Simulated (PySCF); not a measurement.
# What PBE and CCSD(T) cost for SiBr2

SiBr2 has 3 atoms, and is taken here with a charge of −1 and with spin multiplicity 2. A run at the CCSD(T)/def2-SVPD level (106 basis functions) needed 2.0 min in PySCF, on 1 thread of an Intel Xeon Platinum 8259CL (Cascade Lake). Every run below took under five minutes.

Neighbour distances: Si–Br 2.40 Å. Single points, run with PySCF 2.14.0. Settings: unrestricted; density fitting. Each run used 1 thread of an Intel Xeon Platinum 8259CL (Cascade Lake).

| Method | Basis | Energy (hartree) | Correlation energy (hartree) | Wall time | Notes |
| --- | --- | --- | --- | --- | --- |
| PBE-D4 | def2-TZVPPD (162 functions) | −5437.01959 | – | 35 s |  |
| SVWN5 | def2-TZVPPD (162 functions) | −5429.70015 | – | 24 s |  |
| r²SCAN-D4 | def2-TZVPPD (162 functions) | −5437.87779 | – | 46 s |  |
| B3LYP-D4 | def2-TZVPPD (162 functions) | −5438.01595 | – | 23 s |  |
| TPSSh-D4 | def2-TZVPPD (162 functions) | −5437.77964 | – | 36 s |  |
| ωB97M-V | def2-TZVPPD (162 functions) | −5437.62739 | – | 80 s |  |
| CCSD(T) | def2-SVPD (106 functions) | −5433.53754 | −0.37648 | 2.0 min | 33 frozen orbitals |

At the same numerical settings on the same kind of machine, r²SCAN-D4/def2-TZVPPD took about 1.3 times as long as PBE-D4/def2-TZVPPD, and ωB97M-V/def2-TZVPPD about 2.2 times. No ratio to PBE-D4/def2-TZVPPD is drawn for CCSD(T)/def2-SVPD, since the runs differ in settings. The highest filled level lies above zero in at least one run, where the extra charge is then held only by the finite basis.

The CCSD(T)/def2-SVPD run was launched with `python input.py`.

Each time is the wall time of a single run on a shared host, where other jobs can slow it. The results hold for the settings shown, and need not be converged.
